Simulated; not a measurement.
# The cost of calculations on C2H8BGa

C2H8BGa (SMILES C[BH][GaH][CH3]) has 12 atoms, and is taken here as neutral and with spin multiplicity 1. A run at the CCSD(T)/def2-TZVPP level (253 basis functions) needed 2.5 min, on 4 threads of an Arm Neoverse V2.

Neighbour distances include: Ga–C 1.98 Å, Ga–B 2.08 Å, B–C 1.56 Å, Ga–H 1.59 Å. Single points, computed with an electronic-structure code. Each run used 4 threads of an Arm Neoverse V2.

| Method | Basis | Energy (hartree) | Correlation energy (hartree) | HOMO–LUMO gap (eV) | Dipole (D) | Wall time | Notes |
| --- | --- | --- | --- | --- | --- | --- | --- |
| PBE-D4 | def2-TZVPP (253 functions) | −2030.28005 | – | 3.27 | 1.17 | 2.1 s | also forces |
| r²SCAN-D4 | def2-TZVPP (253 functions) | −2030.65256 | – | 3.84 | 1.18 | 3.7 s | also forces |
| PBE0-D4 | def2-TZVPP (253 functions) | −2030.34554 | – | 5.36 | – | 2.4 s |  |
| ωB97M-V | def2-TZVPP (253 functions) | −2030.55320 | – | 9.40 | 1.17 | 10 s | also forces |
| ωB97X-V | def2-TZVPP (253 functions) | −2030.52861 | – | 9.82 | – | 6.5 s |  |
| B2PLYP | def2-TZVPP (253 functions) | −2030.25774 | – | – | – | 4.5 s | 12 frozen orbitals |
| MP2 | def2-QZVPP (500 functions) | −2029.34380 | −0.96711 | – | – | 21 s | 12 frozen orbitals |
| CCSD(T) | def2-TZVPP (253 functions) | −2029.09355 | −0.76212 | – | – | 2.5 min | 12 frozen orbitals |

On like hardware and at like settings, r²SCAN-D4/def2-TZVPP took about 1.8 times as long as PBE-D4/def2-TZVPP, and ωB97M-V/def2-TZVPP about 4.9 times. No ratio to PBE-D4/def2-TZVPP is drawn for the other higher levels, since the runs differ in settings.

The CCSD(T)/def2-TZVPP run was launched with `dft run in.yaml --threads 4 --pin off --events-out ev --progress --plain --max-ram 10444MiB`.

Each time is the wall time of a single run on a shared host, where other jobs can slow it. The times of the program are those of a development build of December 2026. Unless noted, its times include a search for a lower state from other starts. The results hold for the settings shown, and need not be converged.
